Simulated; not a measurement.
# CHFOZn at 2 levels of theory: results, times and hardware

CHFOZn has 5 atoms, and is taken here as neutral and with spin multiplicity 1. A run at the r²SCAN-D4/def2-SVP level (78 basis functions) took 4.2 s, on 1 thread of an Arm Neoverse N1. Every run below took under ten seconds.

Neighbour distances: Zn–F 1.72 Å, Zn–O 2.02 Å, C–O 1.13 Å, Zn–H 1.44 Å. Single points, computed with an electronic-structure code. Each run used 1 thread of an Arm Neoverse N1.
- r²SCAN-D4 (def2-SVP, 78 functions; no search from other starts): 4.2 s; energy −1992.59460 hartree
- HF (STO-3G, 34 functions): 1.2 s; energy −1966.97152 hartree

No cost ratio is given, since the runs differ in settings.

The r²SCAN-D4/def2-SVP run was launched with `dft run input.yaml --threads 1 --pin off --max-ram 2610MiB --events-out events.jsonl --progress --plain --runs-dir runs`.

Times are wall-clock times, each measured once on a host shared with other jobs, which makes it rough. The times of the program are those of a development build of December 2026. Unless noted, its times include a search for a lower state from other starts. Results belong to these settings; their convergence is not shown here.
